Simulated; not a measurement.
Se3: results and run times by method

Se3 has 3 atoms, and is taken here with a charge of −2 and with spin multiplicity 1. A run at the CCSD(T)/def2-TZVPPD level (171 basis functions) took 25 s, on 4 threads of an Arm Neoverse V1, building on an earlier run. Every run below took under a minute.

Neighbour distances: Se–Se 2.39 Å. Single points, run with an electronic-structure code. Settings: no search from other starts. Each one ran with 4 threads of an Arm Neoverse V1.

Method      Basis                        Energy (hartree)  Correlation energy (hartree)  HOMO–LUMO gap (eV)  Wall time  Notes
BLYP-D4     def2-TZVPD (171 functions)   −7204.81868       –                             0.69                1.9 s      started from an earlier run
PBE-D4      def2-TZVPD (171 functions)   −7203.62289       –                             0.74                1.7 s      started from an earlier run
B97M-V      def2-TZVPD (171 functions)   −7203.36810       –                             0.95                7.5 s      started from an earlier run
r²SCAN-D4   def2-TZVPD (171 functions)   −7204.65721       –                             1.11                3.9 s      started from an earlier run
HF          6-31G (81 functions)         −7198.41838       –                             8.30                0.65 s
PBE0-D4     def2-TZVPD (171 functions)   −7203.84122       –                             2.00                3.6 s      started from an earlier run
r²SCAN0-D4  def2-TZVPD (171 functions)   −7204.63109       –                             2.27                5.0 s      started from an earlier run
ωB97M-V     def2-TZVPD (171 functions)   −7204.28509       –                             4.34                9.5 s      started from an earlier run
MP2         def2-TZVPD (171 functions)   −7200.33963       −0.82321                      –                   3.0 s      27 frozen orbitals; started from an earlier run
RPA@PBE     def2-TZVPD (171 functions)   −7200.67425       −1.21908                      –                   3.4 s      27 frozen orbitals; started from an earlier run
CCSD(T)     def2-TZVPPD (171 functions)  −7200.38046       −0.86405                      –                   25 s       27 frozen orbitals; started from an earlier run

No ratio to PBE-D4/def2-TZVPD is drawn for the higher levels, because of different settings or a start from an earlier run. The highest filled level lies above zero in at least one run, where the extra charge is then held only by the finite basis.

The CCSD(T)/def2-TZVPPD run was launched with:
    dft run in.yaml --threads 4 --pin off --events-out ev --progress --plain --max-ram 3916MiB

Times are wall-clock times, each measured once on a shared host, where other jobs can slow it. The program was a development build of December 2026, and later builds may differ in speed. The results hold for the settings shown, and need not be converged.
